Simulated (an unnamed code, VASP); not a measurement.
# Ga2S3 at 2 levels of theory: results, times and hardware

The system is a crystal of composition Ga2S3. A relaxation of cell and atoms at the r²SCAN+rVV10 level (10 atoms, 6×6×4 k mesh) finished in 3.9 min in the unnamed code, on 4 threads of an Arm Neoverse N1.

Starting cell: 10 atoms, space group C2/m, edges of 7.948, 7.948 and 6.981 Å, angles of 102.4°, 102.4° and 26.4°, 19.15 Å³ per atom. Relaxation of cell and atoms, run with the unnamed code. Settings: plane waves to 500 eV with PAW; a 6×6×4 k mesh; no spin polarisation. r²SCAN+rVV10 took 3.9 min on 4 threads of an Arm Neoverse N1. Result: relaxed volume 19.24 Å³/atom, gap 1.09 eV.

The cell is the same as at the start above. Single point with forces, stress and fields on a grid, computed with VASP 6.6.1. Settings: plane waves to 500 eV with PAW (Ga_d, S); a 6×6×4 k mesh; no spin polarisation; PBEsol with 1 MPI rank on an AMD EPYC (Zen 5). Result: gap 0.57 eV, pressure −0.1 GPa, largest force 0.026 eV/Å.

The r²SCAN+rVV10 run was launched with `dft run input.yaml --threads 4 --pin off --max-ram 4608MiB --backend cpu --events-out ev --progress --plain --runs-dir out`.

Each time is the wall time of a single run on a shared host, where other jobs can slow it. The times of the unnamed code are those of a development build of December 2026. Gaps are read on the k mesh, which can miss the band edges. The results hold for the settings shown, and need not be converged.
